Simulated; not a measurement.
# Timings for C3H9BGeO2: r²SCAN, CCSD(T) and more

C3H9BGeO2 (SMILES C[CH2][GeH]1[CH2]OB[O]1) has 16 atoms, and is taken here as neutral and with spin multiplicity 1. A run at the CCSD(T)/def2-SVP level (161 basis functions) took 67 s, on 4 threads of an Arm Neoverse V1. Every run below took under five minutes.

Neighbour distances include: Ge–O 1.83 Å, Ge–C 1.96 to 1.99 Å, C–O 1.43 Å, B–O 1.36 to 1.37 Å. Single points, run with an electronic-structure code. Hardware for each run: 4 threads of an Arm Neoverse V1.

| Method | Basis | Energy (hartree) | Correlation energy (hartree) | HOMO–LUMO gap (eV) | Dipole (D) | Wall time | Notes |
| --- | --- | --- | --- | --- | --- | --- | --- |
| PBE0 | def2-SVPD (236 functions) | −2371.08797 | – | 8.00 | 3.56 | 9.0 s | also forces |
| MP2 | def2-TZVPP (360 functions) | −2370.19581 | −1.33846 | – | – | 11 s | 15 frozen orbitals |
| CCSD(T) | def2-SVP (161 functions) | −2369.43512 | −1.18592 | – | – | 67 s | 15 frozen orbitals |

No ratio to PBE0/def2-SVPD is drawn for MP2/def2-TZVPP or CCSD(T)/def2-SVP, since the runs differ in settings.

Another geometry was used too. Neighbour distances include: Ge–O 1.80 Å, Ge–C 2.00 to 2.03 Å, C–O 1.41 Å, B–O 1.35 Å. Single point, computed with an electronic-structure code. Settings: def2-SVP (161 functions); no search from other starts. r²SCAN-D4 took 2.5 s on 4 threads of an Arm Neoverse V1. Result: energy −2371.49366 hartree.

The CCSD(T)/def2-SVP run was launched with `dft run input.yaml --threads 4 --pin off --max-ram 7830MiB --events-out events.jsonl --progress --plain --runs-dir runs`.

Each time is the wall time of a single run on a host shared with other jobs, which makes it rough. The times of the program are those of a development build of December 2026. Unless noted, its times include a search for a lower state from other starts. Results belong to these settings; their convergence is not shown here.
